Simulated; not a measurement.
# How long does r²SCAN take for NaPt2O2Br?

The system is a crystal of composition NaPt2O2Br. A run at the r²SCAN level (6 atoms, 10×10×10 k mesh) took 59 s, on 1 thread of an Arm Neoverse V2.

Cell: 6 atoms, space group I4/mmm, edges of 8.484 Å, angles of 152.2°, 152.2° and 39.7°, 22.04 Å³ per atom. Single points with forces and stress, computed with an electronic-structure code. Settings: a 10×10×10 k mesh; no spin polarisation. Hardware for each run: 1 thread of an Arm Neoverse V2.

| Method | Basis | Gap (eV) | Pressure (GPa) | Largest force (eV/Å) | Wall time | Notes |
| --- | --- | --- | --- | --- | --- | --- |
| PBE | PAW, 420 eV | none | 0.0 | 0.000 | 2.1 min | also bands on a path, DOS, Bader charges and populations |
| r²SCAN | PAW, 500 eV | 0.28 | −2.4 | 0.476 | 59 s |  |

No ratio is drawn from the two times, since the runs differ in settings.

The r²SCAN run was launched with `dft run input.yaml --threads 1 --pin off --max-ram 2560MiB --backend cpu --events-out ev --progress --plain --runs-dir out`.

Times are wall-clock times, each measured once on a host shared with other jobs, which makes it rough. The times of the program are those of a development build of December 2026. Gaps are read on the k mesh, which can miss the band edges. Results belong to these settings; their convergence is not shown here.
